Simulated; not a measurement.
# Timings for CH7ClSi3: HF and r²SCAN

CH7ClSi3 (SMILES [SiH3][SiH]=C[SiH2]Cl) has 12 atoms, and is taken here as neutral and with spin multiplicity 1. A run at the r²SCAN-D4/def2-SVP level (121 basis functions) took 3.6 s, on 2 threads of an Intel Xeon at 2.5 GHz (Skylake/Cascade Lake). Every run below took under ten seconds.

Neighbour distances include: Si–Cl 2.06 Å, Si–Si 2.30 Å, Si–C 1.78 to 1.85 Å, Si–H 1.46 to 1.48 Å. Single points, run with an electronic-structure code. Each one ran with 2 threads of an Intel Xeon at 2.5 GHz (Skylake/Cascade Lake).

| Method | Basis | Energy (hartree) | Wall time | Notes |
| --- | --- | --- | --- | --- |
| r²SCAN-D4 | def2-SVP (121 functions) | −1370.41360 | 3.6 s | no search from other starts |
| HF | STO-3G (48 functions) | −1352.85837 | 0.71 s |  |

No cost ratio is given, since the runs differ in settings.

The r²SCAN-D4/def2-SVP run was launched with `dft run input.yaml --threads 2 --pin off --max-ram 4350MiB --events-out events.jsonl --progress --plain --runs-dir runs`.

Each time is the wall time of a single run on a shared host, where other jobs can slow it. The times of the program are those of a development build of December 2026. Unless noted, its times include a search for a lower state from other starts. The results hold for the settings shown, and need not be converged.
